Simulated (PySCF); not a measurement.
# Timings for CH2LuO: revPBE and TPSSh

CH2LuO has 5 atoms, and is taken here with a charge of +3 and with spin multiplicity 1. A run at the TPSSh level (119 basis functions) took 34 s in PySCF, on 2 threads of an Intel Xeon at 2.5 GHz (Skylake/Cascade Lake), building on an earlier run. Every run below took under a minute.

Neighbour distances: Lu–O 1.97 Å, Lu–C 3.25 Å, C–O 1.28 Å, C–H 1.11 Å. Single points with forces, computed with PySCF 2.14.0. Settings: Lu def2-SVP with ECP28, O def2-SVP, C def2-SVP, H def2-SVP (119 functions); density fitting; started from an earlier run. Hardware for each run: 2 threads of an Intel Xeon at 2.5 GHz (Skylake/Cascade Lake).
- revPBE: 28 s; energy −1349.62716 hartree, HOMO–LUMO gap 3.59 eV
- TPSSh: 34 s; energy −1349.16527 hartree, HOMO–LUMO gap 4.92 eV

No cost ratio is given, because of a start from an earlier run.

The TPSSh run was launched with `OMP_NUM_THREADS=2 python run.py`.

Times are wall-clock times, each measured once on a host shared with other jobs, which makes it rough. Results belong to these settings; their convergence is not shown here.
